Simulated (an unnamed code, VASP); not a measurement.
ScAuBr2: results and run times by method

The system is a crystal of composition ScAuBr2. A relaxation of cell and atoms at the r²SCAN level (8 atoms, 5×5×2 k mesh) finished in 3.6 min in the unnamed code, on 1 thread of an Arm Neoverse V2.

Starting cell: 8 atoms, space group P6_3/mmc, edges of 4.052, 4.052 and 15.447 Å, angles of 90°, 90° and 60°, 27.46 Å³ per atom. Relaxation of cell and atoms, run with the unnamed code. Settings: plane waves to 500 eV with PAW; a 5×5×2 k mesh; no spin polarisation. r²SCAN took 3.6 min on 1 thread of an Arm Neoverse V2. Result: relaxed volume 26.04 Å³/atom, no gap.

Another cell: 8 atoms, space group Cmcm, edges of 3.549, 3.549 and 24.214 Å, angles of 90°, 90° and 61.5°, 33.50 Å³ per atom. Single point with forces and stress, computed with VASP 6.6.1. Settings: plane waves to 500 eV with PAW (Au, Br, Sc_sv); a 5×5×2 shifted k mesh; no spin polarisation; symmetry off; revPBE. Result: no gap, pressure 0.1 GPa, largest force 0.032 eV/Å.

The r²SCAN run was launched with:
    dft run input.yaml --threads 1 --pin off --max-ram 2560MiB --backend cpu --events-out ev --progress --plain --runs-dir out

Times are wall-clock times, each measured once on a shared host, where other jobs can slow it. The times of the unnamed code are those of a development build of December 2026. The results hold for the settings shown, and need not be converged.
